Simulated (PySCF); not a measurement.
# CH5BBrS at 2 levels of theory: results, times and hardware

CH5BBrS (SMILES CS[BH2-]Br) has 9 atoms, and is taken here with a charge of −1 and with spin multiplicity 1. A run at the PBE0-D3(BJ)/ma-def2-TZVP level (193 basis functions) needed 16 s in PySCF, on 1 thread of an Intel Xeon Platinum 8259CL (Cascade Lake).

Neighbour distances include: B–Br 2.08 Å, C–S 1.81 Å, B–S 1.93 Å, C–H 1.10 Å. Single points, computed with PySCF 2.14.0 (with in-house routines). Settings: density fitting. Hardware for each run: 1 thread of an Intel Xeon Platinum 8259CL (Cascade Lake).
- TPSS (cc-pVDZ, 98 functions): 17 s; energy −3038.34390 hartree, HOMO–LUMO gap 4.91 eV
- PBE0-D3(BJ) (ma-def2-TZVP, 193 functions; also fields on a grid): 16 s; energy −3037.94485 hartree, HOMO–LUMO gap 4.37 eV

No ratio is drawn from the two times, since the runs differ in settings. The highest filled level lies above zero in at least one run, where the extra charge is then held only by the finite basis.

Times are wall-clock times, each measured once on a shared host, where other jobs can slow it. The results hold for the settings shown, and need not be converged.
